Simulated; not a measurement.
# How long does r²SCAN take for WIn7?

The system is a crystal of composition WIn7. A run at the r²SCAN level (8 atoms, 10×10×2 k mesh) took 53 s, on 1 thread of an Intel Xeon Platinum 8488C (Sapphire Rapids). Every run below took under five minutes.

Cell: 8 atoms, space group P4/mmm, edges of 3.143, 3.143 and 19.970 Å, angles of 90°, 24.66 Å³ per atom. Single points with forces and stress, run with an electronic-structure code. Settings: a 10×10×2 k mesh; no spin polarisation. Each one ran with 1 thread of an Intel Xeon Platinum 8488C (Sapphire Rapids).
- PBE (plane waves to 420 eV with PAW; also bands on a path, DOS, Bader charges, populations and fields on a grid): 2.1 min; no gap, pressure 0.0 GPa, largest force 0.003 eV/Å
- r²SCAN (plane waves to 500 eV with PAW): 53 s; no gap, pressure −2.2 GPa, largest force 0.114 eV/Å

No cost ratio is given, since the runs differ in settings.

The r²SCAN run was launched with `dft run input.yaml --threads 1 --pin off --max-ram 2560MiB --backend cpu --events-out ev --progress --plain --runs-dir out`.

Each time is the wall time of a single run on a host shared with other jobs, which makes it rough. The times of the program are those of a development build of December 2026. The results hold for the settings shown, and need not be converged.
